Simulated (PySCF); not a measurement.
# C4H4BF3O2 at 2 levels of theory: results, times and hardware

C4H4BF3O2 (SMILES FC(F)(F)C1=[O+][BH2-]OC=C1) has 14 atoms, and is taken here as neutral and with spin multiplicity 1. An NMR calculation at the PBE0/pcSseg-1 level (190 basis functions) finished in 46 s in PySCF, on 1 thread of an Arm Neoverse N1. Every run below took under a minute.

Neighbour distances include: C–F 1.32 to 1.33 Å, C–O 1.26 Å, B–O 1.54 to 1.55 Å, C–C 1.39 to 1.53 Å. NMR calculations, computed with PySCF 2.14.0 (with in-house routines). Settings: pcSseg-1 (190 functions); density fitting. Hardware for each run: 1 thread of an Arm Neoverse N1.

| Method | Mean C shielding (ppm) | Mean H shielding (ppm) | HOMO–LUMO gap (eV) | Wall time | Notes |
| --- | --- | --- | --- | --- | --- |
| PBE0 | 35.6 | 25.74 | 4.52 | 46 s | continuum solvent, chloroform |
| mPW1PW91 | 35.6 | 25.93 | 4.36 | 45 s |  |

No ratio is drawn from the two times, since the runs differ in settings.

Times are wall-clock times, each measured once on a shared host, where other jobs can slow it. Results belong to these settings; their convergence is not shown here.
